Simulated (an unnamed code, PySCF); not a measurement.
# C5H8Si at 4 levels of theory: results, times and hardware

C5H8Si (SMILES [SiH3]C1C=CC=C1) has 14 atoms, and is taken here as neutral and with spin multiplicity 1. A run at the CCSD(T)/def2-SVP level (128 basis functions) took 50 s in the unnamed code, on 2 threads of an AMD EPYC (Zen 3).

Neighbour distances: Si–C 1.93 Å, C–C 1.37 to 1.49 Å, Si–H 1.50 to 1.51 Å, C–H 1.10 to 1.11 Å. Single points, run with the unnamed code. Each one ran with 2 threads of an AMD EPYC (Zen 3).
- MP2 (def2-TZVPP, 309 functions; 10 frozen orbitals): 31 s; energy −483.90495 hartree, correlation energy −0.93831 hartree
- CCSD(T) (def2-SVP, 128 functions; 10 frozen orbitals): 50 s; energy −483.51747 hartree, correlation energy −0.86250 hartree

No ratio is drawn from the two times, since the runs differ in settings.

Another geometry was used too. Neighbour distances: Si–C 1.91 Å, C–C 1.36 to 1.48 Å, Si–H 1.49 to 1.50 Å, C–H 1.09 to 1.10 Å. NMR calculation, computed with PySCF 2.14.0 (with in-house routines). Settings: pcSseg-1 (149 functions); density fitting; continuum solvent, water; PBE0. Result: mean C shielding 62.1 ppm, mean H shielding 25.86 ppm, HOMO–LUMO gap 5.93 eV.

Another geometry was used too. Neighbour distances: Si–C 1.92 Å, C–C 1.35 to 1.48 Å, Si–H 1.46 Å, C–H 1.07 to 1.09 Å. Single point, computed with the unnamed code. Settings: def2-SVP (128 functions); no search from other starts. r²SCAN-D4 took 6.3 s on 2 threads of an AMD EPYC (Zen 3). Result: energy −484.41910 hartree, HOMO–LUMO gap 4.37 eV.

The CCSD(T)/def2-SVP run was launched with `dft run input.yaml --threads 2 --pin off --max-ram 5220MiB --events-out events.jsonl --progress --plain --runs-dir runs`.

Times are wall-clock times, each measured once on a shared host, where other jobs can slow it. The times of the unnamed code are those of a development build of December 2026. Unless noted, its times include a search for a lower state from other starts. Results belong to these settings; their convergence is not shown here.
